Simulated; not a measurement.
# Timings for C7H6OS: r²SCAN, CCSD(T) and more

C7H6OS (SMILES C#Cc1ccsc1OC) has 15 atoms, and is taken here as neutral and with spin multiplicity 1. A run at the CCSD(T)/def2-SVP level (160 basis functions) took 84 s, on 2 threads of an Intel Xeon Platinum 8259CL (Cascade Lake). Every run below took under five minutes.

Neighbour distances: C–S 1.74 to 1.76 Å, C–O 1.34 to 1.42 Å, C–C 1.23 to 1.44 Å, C–H 1.08 to 1.11 Å. Single points, computed with an electronic-structure code. Each run used 2 threads of an Intel Xeon Platinum 8259CL (Cascade Lake).

| Method | Basis | Energy (hartree) | Correlation energy (hartree) | Wall time | Notes |
| --- | --- | --- | --- | --- | --- |
| MP2 | def2-TZVPP (374 functions) | −742.50498 | −1.51253 | 28 s | 13 frozen orbitals |
| CCSD(T) | def2-SVP (160 functions) | −741.79679 | −1.33222 | 84 s | 13 frozen orbitals |

No cost ratio is given, since the runs differ in settings.

Another geometry was used too. Neighbour distances: C–S 1.73 to 1.74 Å, C–O 1.34 to 1.41 Å, C–C 1.20 to 1.42 Å, C–H 1.05 to 1.10 Å. Single point, run with an electronic-structure code. Settings: def2-SVP (160 functions); no search from other starts. r²SCAN-D4 took 3.9 s on 2 threads of an Intel Xeon Platinum 8259CL (Cascade Lake). Result: energy −743.07020 hartree, HOMO–LUMO gap 4.13 eV.

The CCSD(T)/def2-SVP run was launched with `dft run input.yaml --threads 2 --pin off --max-ram 5220MiB --events-out events.jsonl --progress --plain --runs-dir runs`.

Each time is the wall time of a single run on a host shared with other jobs, which makes it rough. The times of the program are those of a development build of December 2026. Unless noted, its times include a search for a lower state from other starts. The results hold for the settings shown, and need not be converged.
